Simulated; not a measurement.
# Ge2Si at 2 levels of theory: results, times and hardware

Ge2Si has 3 atoms, and is taken here with a charge of +1 and with spin multiplicity 2. A run at the CCSD(T)/cc-pVDZ level (72 basis functions) needed 2.2 min, on 1 thread of an Arm Neoverse V1. Every run below took under five minutes.

Neighbour distances: Ge–Si 2.29 Å. Single points, run with an electronic-structure code. Settings: cc-pVDZ (72 functions). Each run used 1 thread of an Arm Neoverse V1.

| Method | Energy (hartree) | Correlation energy (hartree) | Wall time | Notes |
| --- | --- | --- | --- | --- |
| HF | −4439.28437 | – | 40 s | unrestricted |
| CCSD(T) | −4439.52582 | −0.26166 | 2.2 min | 33 frozen orbitals; restricted open-shell; also forces |

No ratio is drawn from the two times, since the runs differ in settings. ⟨S²⟩ of the unrestricted determinant reaches 1.55, against 0.75 for a pure spin state.

The CCSD(T) run was launched with `dft run in.yaml --threads 1 --pin off --events-out ev --progress --plain --max-ram 2393MiB`.

Each time is the wall time of a single run on a host shared with other jobs, which makes it rough. The times of the program are those of a development build of December 2026. Unless noted, its times include a search for a lower state from other starts. The results hold for the settings shown, and need not be converged.
